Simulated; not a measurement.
# BGeNH at 11 levels of theory: results, times and hardware

BGeNH has 4 atoms, and is taken here as neutral and with spin multiplicity 6, which need not be its ground state. A run at the CCSDT(Q)/cc-pVDZ level (60 basis functions) finished in 2.9 min, on 1 thread of an Arm Neoverse V1.

Neighbour distances: Ge–N 1.89 Å, B–N 1.36 Å, B–H 1.20 Å. Single points, run with an electronic-structure code. Settings: cc-pVDZ (60 functions). Hardware for each run: 1 thread of an Arm Neoverse V1.

| Method | Energy (hartree) | Correlation energy (hartree) | Dipole (D) | Wall time | Notes |
| --- | --- | --- | --- | --- | --- |
| PBE | −2156.43555 | – | – | 8.5 s | unrestricted |
| r²SCAN | −2156.81132 | – | 2.10 | 15 s | unrestricted; also forces |
| HF | −2154.83593 | – | – | 6.0 s | unrestricted |
| B3LYP | −2156.90083 | – | – | 10 s | unrestricted |
| ωB97M-V | −2156.70477 | – | 2.26 | 27 s | unrestricted; also forces |
| ωB97X-V | −2156.62209 | – | – | 21 s | unrestricted |
| B2PLYP | −2156.35731 | – | – | 7.0 s | 16 frozen orbitals; unrestricted |
| RPA@PBE | −2155.21561 | −0.43950 | – | 9.5 s | 16 frozen orbitals; unrestricted |
| SC-NEVPT2(13,11) | −2155.04319 | – | – | 10 s | frozen core; restricted open-shell |
| CCSD(T) | −2155.09497 | −0.25904 | – | 26 s | 16 frozen orbitals; unrestricted; also forces |
| CCSDT(Q) | −2155.09781 | −0.26187 | – | 2.9 min | 16 frozen orbitals; unrestricted |

No ratio to PBE is drawn for the higher levels, because of different settings or searches for a lower state. CCSDT(Q) lies 2.84 millihartree below CCSD(T).

The CCSDT(Q) run was launched with `dft run in.yaml --threads 1 --pin off --events-out ev --progress --plain --max-ram 2393MiB`.

Each time is the wall time of a single run on a host shared with other jobs, which makes it rough. The program was a development build of December 2026, and later builds may differ in speed. Unless noted, its times include a search for a lower state from other starts. Results belong to these settings; their convergence is not shown here.
